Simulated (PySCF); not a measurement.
# How long does PBE0 take for C2H11NOSi2?

C2H11NOSi2 (SMILES N[SiH2]CC[SiH2]O) has 17 atoms, and is taken here as neutral and with spin multiplicity 1. An NMR calculation at the PBE0/pcSseg-1 level (171 basis functions) took 25 s in PySCF, on 1 thread of an Arm Neoverse V2.

Neighbour distances include: Si–O 1.62 Å, Si–N 1.74 Å, Si–C 1.90 to 1.91 Å, C–C 1.53 Å. NMR calculations, run with PySCF 2.14.0 (with in-house routines). Settings: pcSseg-1 (171 functions); density fitting. Hardware for each run: 1 thread of an Arm Neoverse V2.

| Method | Mean C shielding (ppm) | Mean H shielding (ppm) | HOMO–LUMO gap (eV) | Wall time | Notes |
| --- | --- | --- | --- | --- | --- |
| PBE0 | 173.7 | 28.93 | 8.22 | 25 s | also field gradients and fields on a grid |
| ωB97X | 177.8 | 29.11 | 12.70 | 25 s |  |

No ratio is drawn from the two times, since the runs differ in settings.

Times are wall-clock times, each measured once on a host shared with other jobs, which makes it rough. The results hold for the settings shown, and need not be converged.
